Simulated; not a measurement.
SiHSCl3: results and run times by method

SiHSCl3 has 6 atoms, and is taken here as neutral and with spin multiplicity 3, which need not be its ground state. A run at the PBE0-D4/def2-TZVP level (191 basis functions) finished in 2.4 s, on 4 threads of an AMD EPYC 9R45 (Zen 5). Every run below took under ten seconds.

Neighbour distances: Si–Cl 2.04 to 2.05 Å, Si–S 2.11 Å, S–H 1.35 Å. Single points, computed with an electronic-structure code. Settings: def2-TZVP (191 functions); unrestricted; no search from other starts. Each run used 4 threads of an AMD EPYC 9R45 (Zen 5).

Method     Energy (hartree)  Wall time  Notes
PBE-D4     −2068.07971       1.2 s      started from an earlier run
r²SCAN-D4  −2068.80872       2.5 s      started from an earlier run
PBE0-D4    −2068.23979       2.4 s

No ratio to PBE-D4 is drawn for r²SCAN-D4 or PBE0-D4, because of different settings or a start from an earlier run.

The PBE0-D4 run was launched with:
    dft run in.yaml --threads 4 --pin off --events-out ev --progress --plain --max-ram 3916MiB

Each time is the wall time of a single run on a shared host, where other jobs can slow it. The times of the program are those of a development build of December 2026. The results hold for the settings shown, and need not be converged.
